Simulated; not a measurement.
# How long does r²SCAN take for C4H6Li?

C4H6Li has 11 atoms, and is taken here with a charge of +1 and with spin multiplicity 1. A run at the r²SCAN-D4/def2-SVP level (95 basis functions) took 1.5 s, on 2 threads of an Arm Neoverse V2. Every run below took under ten seconds.

Neighbour distances: C–C 1.35 to 1.55 Å, Li–C 2.24 to 2.25 Å, C–H 1.08 to 1.10 Å. Single points, run with an electronic-structure code. Each run used 2 threads of an Arm Neoverse V2.
- r²SCAN-D4 (def2-SVP, 95 functions; no search from other starts): 1.5 s; energy −163.06874 hartree
- HF (STO-3G, 31 functions): 0.10 s; energy −160.24382 hartree

No ratio is drawn from the two times, since the runs differ in settings.

The r²SCAN-D4/def2-SVP run was launched with `dft run input.yaml --threads 2 --pin off --max-ram 4350MiB --events-out events.jsonl --progress --plain --runs-dir runs`.

Times are wall-clock times, each measured once on a shared host, where other jobs can slow it. The program was a development build of December 2026, and later builds may differ in speed. Unless noted, its times include a search for a lower state from other starts. The results hold for the settings shown, and need not be converged.
